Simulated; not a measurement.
Timings for CH2BFSi: PBE, CCSD(T) and more

CH2BFSi (SMILES F[Si]1=CB1) has 6 atoms, and is taken here as neutral and with spin multiplicity 1. A run at the CCSD(T)/def2-TZVPP level (163 basis functions) needed 18 s, on 2 threads of an Arm Neoverse V2. Every run below took under a minute.

Neighbour distances include: Si–F 1.59 Å, Si–C 1.70 Å, B–Si 1.87 Å, B–C 1.51 Å. Single points, run with an electronic-structure code. Settings: def2-TZVPP (163 functions). Hardware for each run: 2 threads of an Arm Neoverse V2.

Method     Energy (hartree)  Correlation energy (hartree)  HOMO–LUMO gap (eV)  Wall time  Notes
PBE-D4     −453.20978        –                             –                   1.1 s
r²SCAN-D4  −453.43352        –                             –                   2.5 s
B3LYP-D4   −453.57073        –                             –                   1.7 s
PBE0-D4    −453.24112        –                             5.89                1.6 s
ωB97M-V    −453.47030        –                             –                   5.5 s
CCSD(T)    −452.78697        −0.65984                      –                   18 s       8 frozen orbitals

At the same numerical settings on the same kind of machine, r²SCAN-D4 took about 2.1 times as long as PBE-D4, ωB97M-V about 4.8 times and CCSD(T) about 15 times.

The CCSD(T) run was launched with:
    dft run in.yaml --threads 2 --pin off --events-out ev --progress --plain --max-ram 4352MiB

Times are wall-clock times, each measured once on a host shared with other jobs, which makes it rough. The program was a development build of December 2026, and later builds may differ in speed. Unless noted, its times include a search for a lower state from other starts. The results hold for the settings shown, and need not be converged.
